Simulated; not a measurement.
# The cost of calculations on GeSi2H7Cl

GeSi2H7Cl (SMILES [SiH3][GeH2][SiH2]Cl) has 11 atoms, and is taken here as neutral and with spin multiplicity 1. A run at the CCSD(T)/def2-TZVPP level (272 basis functions) finished in 4.0 min, on 4 threads of an Arm Neoverse V2.

Neighbour distances: Ge–Si 2.38 Å, Si–Cl 2.06 Å, Ge–H 1.54 Å, Si–H 1.48 to 1.49 Å. Single points, computed with an electronic-structure code. Each one ran with 4 threads of an Arm Neoverse V2.

| Method | Basis | Energy (hartree) | Correlation energy (hartree) | HOMO–LUMO gap (eV) | Dipole (D) | Wall time | Notes |
| --- | --- | --- | --- | --- | --- | --- | --- |
| LDA | def2-TZVPP (272 functions) | −3113.44727 | – | 5.34 | – | 1.6 s |  |
| revPBE-D4 | def2-TZVPP (272 functions) | −3120.13643 | – | 5.53 | – | 2.7 s |  |
| B97M-V | def2-TZVPP (272 functions) | −3119.82659 | – | 6.00 | – | 12 s |  |
| r²SCAN-D4 | def2-TZVPP (272 functions) | −3120.38735 | – | 6.02 | 1.19 | 7.0 s | also forces |
| CAM-B3LYP-D4 | def2-TZVPP (272 functions) | −3120.62912 | – | 9.66 | – | 5.5 s |  |
| HSE06-D4 | def2-TZVPP (272 functions) | −3119.80459 | – | 6.62 | – | 5.5 s |  |
| PBE0-D4 | def2-TZVPP (272 functions) | −3119.82640 | – | 7.38 | – | 4.9 s |  |
| B2PLYP | def2-TZVPP (272 functions) | −3119.72901 | – | – | – | 7.5 s | 24 frozen orbitals |
| MP2 | x2c-TZVPPall (272 functions) | −3141.95170 | −0.70961 | – | – | 5.5 s | 24 frozen orbitals |
| RPA@PBE | def2-TZVPP (272 functions) | −3118.06807 | −1.24719 | – | – | 6.5 s | 24 frozen orbitals |
| CCSD(T) | def2-TZVPP (272 functions) | −3117.69380 | −0.79903 | – | – | 4.0 min | 24 frozen orbitals |

With matching settings and hardware, B2PLYP/def2-TZVPP took about 4.6 times as long as LDA/def2-TZVPP, RPA@PBE/def2-TZVPP about 3.9 times and CCSD(T)/def2-TZVPP about 150 times. No ratio to LDA/def2-TZVPP is drawn for r²SCAN-D4/def2-TZVPP or MP2/x2c-TZVPPall, since the runs differ in settings.

The CCSD(T)/def2-TZVPP run was launched with `dft run in.yaml --threads 4 --pin off --events-out ev --progress --plain --max-ram 10444MiB`.

Each time is the wall time of a single run on a host shared with other jobs, which makes it rough. The times of the program are those of a development build of December 2026. Unless noted, its times include a search for a lower state from other starts. The results hold for the settings shown, and need not be converged.
